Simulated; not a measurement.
C6H8ClN at 3 levels of theory: results, times and hardware

C6H8ClN (SMILES Cc1cc(Cl)cn1C) has 16 atoms, and is taken here as neutral and with spin multiplicity 1. A run at the CCSD(T)/def2-SVP level (156 basis functions) needed 62 s, on 2 threads of an Intel Xeon Platinum 8488C (Sapphire Rapids).

Neighbour distances: C–Cl 1.73 Å, C–N 1.38 to 1.45 Å, C–C 1.38 to 1.49 Å, C–H 1.09 to 1.10 Å. Single points, run with an electronic-structure code. Each run used 2 threads of an Intel Xeon Platinum 8488C (Sapphire Rapids).

Method   Basis                       Energy (hartree)  Correlation energy (hartree)  Wall time  Notes
MP2      def2-TZVPP (371 functions)  −747.29016        −1.38057                      24 s       12 frozen orbitals
CCSD(T)  def2-SVP (156 functions)    −746.65595        −1.21630                      62 s       12 frozen orbitals

No ratio is drawn from the two times, since the runs differ in settings.

Another geometry was used too. Neighbour distances: C–Cl 1.72 Å, C–N 1.36 to 1.43 Å, C–C 1.37 to 1.49 Å, C–H 1.07 to 1.09 Å. Single point, computed with an electronic-structure code. Settings: def2-SVP (156 functions); no search from other starts. r²SCAN-D4 took 2.6 s on 2 threads of an Intel Xeon Platinum 8488C (Sapphire Rapids). Result: energy −747.84518 hartree.

The CCSD(T)/def2-SVP run was launched with:
    dft run input.yaml --threads 2 --pin off --max-ram 5220MiB --events-out events.jsonl --progress --plain --runs-dir runs

Times are wall-clock times, each measured once on a host shared with other jobs, which makes it rough. The program was a development build of December 2026, and later builds may differ in speed. Unless noted, its times include a search for a lower state from other starts. Results belong to these settings; their convergence is not shown here.
